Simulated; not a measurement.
What PBE and PBE0 cost for Si10H14O

Si10H14O has 25 atoms, and is taken here as neutral and with spin multiplicity 3, which need not be its ground state. A run at the PBE0-D4/def2-SVP level (264 basis functions) finished in 25 s, on 4 threads of an Arm Neoverse V2. Every run below took under a minute.

Neighbour distances: Si–Si 2.35 to 2.36 Å, Si–O 1.56 Å, Si–H 1.51 Å. Single points, run with an electronic-structure code. Settings: def2-SVP (264 functions); unrestricted; no search from other starts. Each run used 4 threads of an Arm Neoverse V2.

Method   Energy (hartree)  Wall time  Notes
PBE-D4   −2976.06789       15 s       started from an earlier run
PBE0-D4  −2976.34964       25 s

No cost ratio is given, since the runs differ in settings.

The PBE0-D4 run was launched with:
    dft run in.yaml --threads 4 --pin off --events-out ev --progress --plain --max-ram 6963MiB

Times are wall-clock times, each measured once on a shared host, where other jobs can slow it. The program was a development build of December 2026, and later builds may differ in speed. Results belong to these settings; their convergence is not shown here.
